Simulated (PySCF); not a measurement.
# What revPBE and PBE0 cost for C7H9GeNO2

C7H9GeNO2 (SMILES CC(=O)c1ccc[n+]([O-])[c]1[GeH3]) has 20 atoms, and is taken here as neutral and with spin multiplicity 1. An NMR calculation at the PBE0/6-31G* level (190 basis functions) took 42 s in PySCF, on 1 thread of an Arm Neoverse V1. Every run below took under a minute.

Neighbour distances include: Ge–C 1.97 Å, N–O 1.27 Å, C–O 1.20 Å, C–N 1.34 to 1.35 Å. NMR calculation, computed with PySCF 2.14.0 (with in-house routines). Settings: 6-31G* (190 functions); density fitting. PBE0 took 42 s on 1 thread of an Arm Neoverse V1. Result: mean C shielding 71.0 ppm, mean H shielding 27.73 ppm, HOMO–LUMO gap 5.26 eV.

Another geometry was used too. Neighbour distances include: Ge–C 1.96 Å, N–O 1.27 Å, C–O 1.21 Å, C–N 1.35 to 1.36 Å. Single point, run with PySCF 2.14.0 (with in-house routines). Settings: 6-31G* (190 functions); density fitting. revPBE took 55 s on 1 thread of an Arm Neoverse V1. Result: energy −2553.69812 hartree, HOMO–LUMO gap 2.66 eV, dipole 5.00 D.

Each time is the wall time of a single run on a shared host, where other jobs can slow it. Results belong to these settings; their convergence is not shown here.
